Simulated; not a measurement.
# GeSiNH7O at 8 levels of theory: results, times and hardware

GeSiNH7O (SMILES [OH][GeH2][NH][SiH3]) has 11 atoms, and is taken here as neutral and with spin multiplicity 1. A run at the CCSD(T)/def2-TZVPP level (250 basis functions) needed 2.3 min, on 4 threads of an Arm Neoverse V2.

Neighbour distances include: Ge–O 1.78 Å, Ge–N 1.83 Å, Si–N 1.72 Å, Ge–H 1.53 to 1.54 Å. Single points, computed with an electronic-structure code. Each run used 4 threads of an Arm Neoverse V2.

| Method | Basis | Energy (hartree) | Correlation energy (hartree) | HOMO–LUMO gap (eV) | Dipole (D) | Wall time | Notes |
| --- | --- | --- | --- | --- | --- | --- | --- |
| PBE-D4 | def2-TZVPP (250 functions) | −2500.18425 | – | 5.44 | 0.64 | 1.9 s | also forces |
| r²SCAN-D4 | def2-TZVPP (250 functions) | −2500.70063 | – | 6.18 | 0.67 | 4.0 s | also forces |
| B3LYP-D4 | def2-TZVPP (250 functions) | −2500.89178 | – | 7.17 | 0.74 | 3.8 s | also forces |
| PBE0-D4 | def2-TZVPP (250 functions) | −2500.27596 | – | 7.65 | – | 2.6 s |  |
| ωB97X-V | def2-TZVPP (250 functions) | −2500.52746 | – | 12.01 | – | 7.0 s |  |
| B2PLYP | def2-TZVPP (250 functions) | −2500.22176 | – | – | – | 4.2 s | 16 frozen orbitals |
| MP2 | def2-QZVPP (483 functions) | −2499.03110 | −1.15121 | – | – | 18 s | 16 frozen orbitals |
| CCSD(T) | def2-TZVPP (250 functions) | −2498.72992 | −0.90836 | – | – | 2.3 min | 16 frozen orbitals |

With matching settings and hardware, r²SCAN-D4/def2-TZVPP took about 2.1 times as long as PBE-D4/def2-TZVPP, and B3LYP-D4/def2-TZVPP about 1.9 times. No ratio to PBE-D4/def2-TZVPP is drawn for the other higher levels, since the runs differ in settings.

The CCSD(T)/def2-TZVPP run was launched with `dft run in.yaml --threads 4 --pin off --events-out ev --progress --plain --max-ram 10444MiB`.

Times are wall-clock times, each measured once on a shared host, where other jobs can slow it. The program was a development build of December 2026, and later builds may differ in speed. Unless noted, its times include a search for a lower state from other starts. Results belong to these settings; their convergence is not shown here.
